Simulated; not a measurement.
# C5H11Na: results and run times by method

C5H11Na (SMILES CC(C)(C)[CH2][Na]) has 17 atoms, and is taken here as neutral and with spin multiplicity 3, which need not be its ground state. A run at the PBE0/def2-SVPD level (206 basis functions) took 11 s, on 2 threads of an Arm Neoverse V2. Every run below took under a minute.

Neighbour distances: Na–C 2.34 Å, C–C 1.53 to 1.54 Å, C–H 1.10 to 1.11 Å. Single point, run with an electronic-structure code. Settings: def2-SVPD (206 functions); unrestricted. PBE0 took 11 s on 2 threads of an Arm Neoverse V2. Result: energy −358.81075 hartree.

Another geometry was used too. Neighbour distances: Na–C 2.32 Å, C–C 1.52 to 1.54 Å, C–H 1.09 to 1.10 Å. Single point, computed with an electronic-structure code. Settings: def2-SVP (140 functions); unrestricted; no search from other starts. r²SCAN-D4 took 6.6 s on 2 threads of an Arm Neoverse V2. Result: energy −358.98539 hartree.

The PBE0/def2-SVPD run was launched with `dft run input.yaml --threads 2 --pin off --max-ram 4350MiB --events-out events.jsonl --progress --plain --runs-dir runs`.

Each time is the wall time of a single run on a host shared with other jobs, which makes it rough. The program was a development build of December 2026, and later builds may differ in speed. Unless noted, its times include a search for a lower state from other starts. Results belong to these settings; their convergence is not shown here.
